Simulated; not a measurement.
# What HF and r²SCAN cost for GaBH2ClF

GaBH2ClF has 6 atoms, and is taken here as neutral and with spin multiplicity 1. A run at the r²SCAN-D4/def2-SVP level (88 basis functions) took 0.89 s, on 2 threads of an Intel Xeon 6975P-C (Granite Rapids). Every run below took under ten seconds.

Neighbour distances: Ga–Cl 2.74 Å, Ga–F 1.84 Å, B–Cl 1.57 Å. No bond of normal length joins GaBClF, H and H, which come within 0.80 Å. Single points, computed with an electronic-structure code. Each run used 2 threads of an Intel Xeon 6975P-C (Granite Rapids).

| Method | Basis | Energy (hartree) | HOMO–LUMO gap (eV) | Wall time | Notes |
| --- | --- | --- | --- | --- | --- |
| r²SCAN-D4 | def2-SVP (88 functions) | −2510.27559 | 3.32 | 0.89 s | no search from other starts |
| HF | STO-3G (39 functions) | −2478.77987 | – | 0.58 s |  |

No ratio is drawn from the two times, since the runs differ in settings.

The r²SCAN-D4/def2-SVP run was launched with `dft run input.yaml --threads 2 --pin off --max-ram 4350MiB --events-out events.jsonl --progress --plain --runs-dir runs`.

Each time is the wall time of a single run on a host shared with other jobs, which makes it rough. The program was a development build of December 2026, and later builds may differ in speed. Unless noted, its times include a search for a lower state from other starts. The results hold for the settings shown, and need not be converged.
